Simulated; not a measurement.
Timings for Si20H29: PBE, HSE06 and more

Si20H29 has 49 atoms, and is taken here with a charge of −1 and with spin multiplicity 1. A run at the HSE06-D4/def2-SVP level (505 basis functions) needed 5.0 s, on one NVIDIA H100 GPU and 2 threads of an AMD EPYC 7R13 (Zen 3), building on an earlier run. Every run below took under ten seconds.

Neighbour distances: Si–Si 2.34 to 2.36 Å, Si–H 1.50 to 1.51 Å. Single points, run with an electronic-structure code. Settings: def2-SVP (505 functions); no search from other starts; density fitting. Hardware for each run: one NVIDIA H100 GPU and 2 threads of an AMD EPYC 7R13 (Zen 3).

Method    Energy (hartree)  HOMO–LUMO gap (eV)  Wall time  Notes
PBE-D4    −5802.82510       1.12                3.7 s      started from an earlier run
HSE06-D4  −5803.28558       1.73                5.0 s      started from an earlier run
PBE0-D4   −5803.42157       2.44                4.3 s

No ratio to PBE-D4 is drawn for HSE06-D4 or PBE0-D4, because of different settings or a start from an earlier run.

The HSE06-D4 run was launched with:
    dft run in.yaml --threads 2 --pin off --events-out ev --progress --plain --max-ram 22528MiB --backend cuda --devices 0, --max-vram 18GiB

Each time is the wall time of a single run on a shared host, where other jobs can slow it. Other jobs may have used the GPU too. The times of the program are those of a development build of December 2026. Results belong to these settings; their convergence is not shown here.
